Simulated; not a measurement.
# What PBE and PBE0 cost for HfHOClF2

HfHOClF2 has 6 atoms, and is taken here as neutral and with spin multiplicity 1. A geometry optimisation at the PBE0-D4/def2-SVP level (97 basis functions) finished in 28 s, on 1 thread of an Intel Xeon 6975P-C (Granite Rapids).

Neighbour distances at the start: Hf–Cl 2.52 Å, Hf–F 1.98 Å, Hf–O 2.07 Å, O–H 1.01 Å. Geometry optimisations, computed with an electronic-structure code. Settings: def2-SVP (97 functions); core potential.

| Method | Energy (hartree) | Dipole (D) | Wall time | Hardware |
| --- | --- | --- | --- | --- |
| PBE | −783.26395 | 2.91 | 48 s | 1 thread, Arm Neoverse V2 |
| PBE0-D4 | −783.26276 | 2.95 | 28 s | 1 thread, Intel Xeon 6975P-C (Granite Rapids) |

No ratio is drawn from the two times, since the runs differ in hardware.

The PBE0-D4 run was launched with `dft run input.yaml --threads 1 --pin off --max-ram 2048MiB --backend cpu --events-out ev --progress --plain --runs-dir out`.

Times are wall-clock times, each measured once on a host shared with other jobs, which makes it rough. The program was a development build of December 2026, and later builds may differ in speed. Unless noted, its times include a search for a lower state from other starts. Results belong to these settings; their convergence is not shown here.
